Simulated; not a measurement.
The cost of calculations on Ga6Sb6H18

Ga6Sb6H18 has 30 atoms, and is taken here as neutral and with spin multiplicity 1. A run at the RPA@PBE/def2-SVP level (438 basis functions) finished in 21 s, on one NVIDIA H100 GPU and 2 threads of an AMD EPYC 7R13 (Zen 3), building on an earlier run. Every run below took under a minute.

Neighbour distances: Ga–Sb 2.64 to 2.71 Å, Sb–H 1.71 to 1.72 Å, Ga–H 1.58 to 1.59 Å. Single points, run with an electronic-structure code. Settings: no search from other starts; core potential. Each run used one NVIDIA H100 GPU and 2 threads of an AMD EPYC 7R13 (Zen 3).

Method      Basis                        Energy (hartree)  Correlation energy (hartree)  HOMO–LUMO gap (eV)  Dipole (D)  Wall time  Notes
BLYP-D4     def2-TZVP (696 functions)    −13001.82978      –                             3.34                –           20 s       density fitting; started from an earlier run
PBE-D4      def2-TZVP (696 functions)    −12999.92424      –                             3.37                4.71        20 s       density fitting; started from an earlier run; also forces
B97M-V      def2-TZVP (696 functions)    −12999.45142      –                             3.58                –           26 s       density fitting; started from an earlier run
r²SCAN-D4   def2-TZVP (696 functions)    −13002.19382      –                             3.70                –           16 s       density fitting; started from an earlier run
PBE0-D4     def2-TZVP (696 functions)    −13000.25246      –                             4.91                5.09        23 s       density fitting; started from an earlier run; also forces
r²SCAN0-D4  def2-TZVP (696 functions)    −13001.86501      –                             5.11                –           18 s       density fitting; started from an earlier run
B2GP-PLYP   def2-mTZVPP (522 functions)  −12996.43301      –                             –                   –           27 s       78 frozen orbitals; density fitting; also forces
MP2         def2-SVP (438 functions)     −12986.23288      −2.09846                      –                   –           17 s       78 frozen orbitals; started from an earlier run
RPA@PBE     def2-SVP (438 functions)     −12987.20120      −3.31760                      –                   –           21 s       78 frozen orbitals; started from an earlier run

No ratio to PBE-D4/def2-TZVP is drawn for the higher levels, because of different settings or a start from an earlier run. A busy host probably lengthened several of these runs.

The RPA@PBE/def2-SVP run was launched with:
    dft run in.yaml --threads 2 --pin off --events-out ev --progress --plain --max-ram 32768MiB --backend cuda --devices 0, --max-vram 18GiB

Each time is the wall time of a single run on a host shared with other jobs, which makes it rough. Other jobs may have used the GPU too. The program was a development build of December 2026, and later builds may differ in speed. The results hold for the settings shown, and need not be converged.
